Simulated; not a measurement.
# Timings for H2SO4: PBE and r²SCAN

The system is a crystal of composition H2SO4. A run at the r²SCAN level (14 atoms, 5×5×3 k mesh) finished in 31 s, on 1 thread of an Intel Xeon Platinum 8488C (Sapphire Rapids). Every run below took under a minute.

Cell: 14 atoms, space group Cc, edges of 4.748, 4.748 and 9.084 Å, angles of 107.7°, 107.7° and 61°, 11.97 Å³ per atom. Single points with forces, stress, populations, fields on a grid and field gradients, run with an electronic-structure code. Settings: a 5×5×3 k mesh; no spin polarisation. Each one ran with 1 thread of an Intel Xeon Platinum 8488C (Sapphire Rapids).

| Method | Basis | Gap (eV) | Pressure (GPa) | Largest force (eV/Å) | Wall time |
| --- | --- | --- | --- | --- | --- |
| PBE | PAW, 420 eV | 5.87 | 1.0 | 0.334 | 15 s |
| r²SCAN | PAW, 500 eV | 6.55 | −3.5 | 0.540 | 31 s |

No cost ratio is given, since the runs differ in settings.

The r²SCAN run was launched with `dft run input.yaml --threads 1 --pin off --max-ram 2560MiB --backend cpu --events-out ev --progress --plain --runs-dir out`.

Each time is the wall time of a single run on a host shared with other jobs, which makes it rough. The times of the program are those of a development build of December 2026. Gaps are read on the k mesh, which can miss the band edges. Results belong to these settings; their convergence is not shown here.
